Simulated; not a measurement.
# C2H8NP: results and run times by method

C2H8NP (SMILES CN(C)P) has 12 atoms, and is taken here as neutral and with spin multiplicity 1. A run at the CCSD(T)/def2-TZVPP level (247 basis functions) finished in 95 s, on 4 threads of an Arm Neoverse V2. Every run below took under five minutes.

Neighbour distances: P–N 1.70 Å, C–N 1.44 to 1.45 Å, P–H 1.42 to 1.44 Å, C–H 1.09 to 1.10 Å. Single points, computed with an electronic-structure code. Each one ran with 4 threads of an Arm Neoverse V2.

| Method | Basis | Energy (hartree) | Correlation energy (hartree) | HOMO–LUMO gap (eV) | Dipole (D) | Wall time | Notes |
| --- | --- | --- | --- | --- | --- | --- | --- |
| BLYP-D4 | def2-TZVPP (247 functions) | −477.11968 | – | 4.78 | – | 1.7 s |  |
| revPBE-D4 | def2-TZVPP (247 functions) | −477.09507 | – | 4.85 | – | 1.7 s |  |
| B97M-V | def2-TZVPP (247 functions) | −477.07861 | – | 5.35 | – | 8.0 s |  |
| r²SCAN-D4 | def2-TZVPP (247 functions) | −477.06565 | – | 5.35 | 1.42 | 4.0 s | also forces |
| HSE06-D4 | def2-TZVPP (247 functions) | −476.87218 | – | 6.20 | – | 2.5 s |  |
| PBE0-D4 | def2-TZVPP (247 functions) | −476.88795 | – | 6.98 | – | 2.3 s |  |
| r²SCAN0-D4 | def2-TZVPP (247 functions) | −477.04924 | – | 7.37 | – | 3.8 s |  |
| PBE-QIDH | def2-TZVPP (247 functions) | −476.77754 | – | – | – | 4.4 s | 8 frozen orbitals |
| MP2 | def2-QZVPP (481 functions) | −476.41732 | −0.77475 | – | – | 20 s | 8 frozen orbitals |
| RPA@PBE | def2-TZVPP (247 functions) | −476.81632 | −1.23818 | – | – | 4.3 s | 8 frozen orbitals |
| CCSD(T) | def2-TZVPP (247 functions) | −476.43224 | −0.80656 | – | – | 95 s | 8 frozen orbitals |

At the same numerical settings on the same kind of machine, PBE-QIDH/def2-TZVPP took about 2.6 times as long as BLYP-D4/def2-TZVPP, RPA@PBE/def2-TZVPP about 2.5 times and CCSD(T)/def2-TZVPP about 56 times. No ratio to BLYP-D4/def2-TZVPP is drawn for r²SCAN-D4/def2-TZVPP or MP2/def2-QZVPP, since the runs differ in settings.

The CCSD(T)/def2-TZVPP run was launched with `dft run in.yaml --threads 4 --pin off --events-out ev --progress --plain --max-ram 10444MiB`.

Times are wall-clock times, each measured once on a host shared with other jobs, which makes it rough. The times of the program are those of a development build of December 2026. Unless noted, its times include a search for a lower state from other starts. Results belong to these settings; their convergence is not shown here.
